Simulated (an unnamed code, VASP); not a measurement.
# What r²SCAN cost for RbBH4

The system is a crystal of composition RbBH4. A relaxation of cell and atoms at the r²SCAN+rVV10 level (6 atoms, 6×8×6 k mesh) needed 16 min in VASP, with 1 MPI rank on an Intel Xeon.

Starting cell: 6 atoms, space group Pmmm, edges of 4.520, 2.898 and 4.509 Å, angles of 90°, 9.84 Å³ per atom. Relaxation of cell and atoms, computed with VASP 6.6.1. Settings: plane waves to 550 eV with PAW (B, H, Rb_sv); a 6×8×6 k mesh; no spin polarisation. r²SCAN+rVV10 took 16 min with 1 MPI rank on an Intel Xeon. Result: relaxed volume 10.10 Å³/atom, no gap.

The time of r²SCAN+rVV10 includes a first relaxation with PBE, which took 3.7 min.

Starting cell: 6 atoms, space group P1, edges of 4.472, 2.947 and 4.504 Å, angles of 91.2°, 89.5° and 89.1°, 9.89 Å³ per atom. Relaxation of cell and atoms, run with the unnamed code. Further output: fields on a grid. Settings: plane waves to 420 eV with PAW; a 4×6×4 k mesh; no spin polarisation; PBEsol. Result: relaxed volume 11.97 Å³/atom, gap 5.19 eV.

Each step of the r²SCAN+rVV10 run was launched with `mpirun -np 1 vasp_std > vasp.out`.

Each time is the wall time of a single run on a shared host, where other jobs can slow it. Gaps are read on the k mesh, which can miss the band edges. The results hold for the settings shown, and need not be converged.
